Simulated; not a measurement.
# What MP2 and CCSD(T) cost for CH4BrGaSi

CH4BrGaSi has 8 atoms, and is taken here as neutral and with spin multiplicity 1. A run at the CCSD(T)/def2-SVP level (116 basis functions) took 16 s, on 2 threads of an AMD EPYC 7R43 (Zen 3).

Neighbour distances include: Ga–Br 2.94 Å, Si–Br 2.43 Å, Ga–Si 2.66 Å, Si–C 1.91 Å. Single points, run with an electronic-structure code. Each run used 2 threads of an AMD EPYC 7R43 (Zen 3).
- MP2 (def2-TZVPP, 225 functions; 24 frozen orbitals): 11 s; energy −4825.63691 hartree, correlation energy −0.77446 hartree
- CCSD(T) (def2-SVP, 116 functions; 24 frozen orbitals): 16 s; energy −4824.86569 hartree, correlation energy −0.71384 hartree

No cost ratio is given, since the runs differ in settings.

The CCSD(T)/def2-SVP run was launched with `dft run input.yaml --threads 2 --pin off --max-ram 4350MiB --events-out events.jsonl --progress --plain --runs-dir runs`.

Times are wall-clock times, each measured once on a host shared with other jobs, which makes it rough. The times of the program are those of a development build of December 2026. Unless noted, its times include a search for a lower state from other starts. Results belong to these settings; their convergence is not shown here.
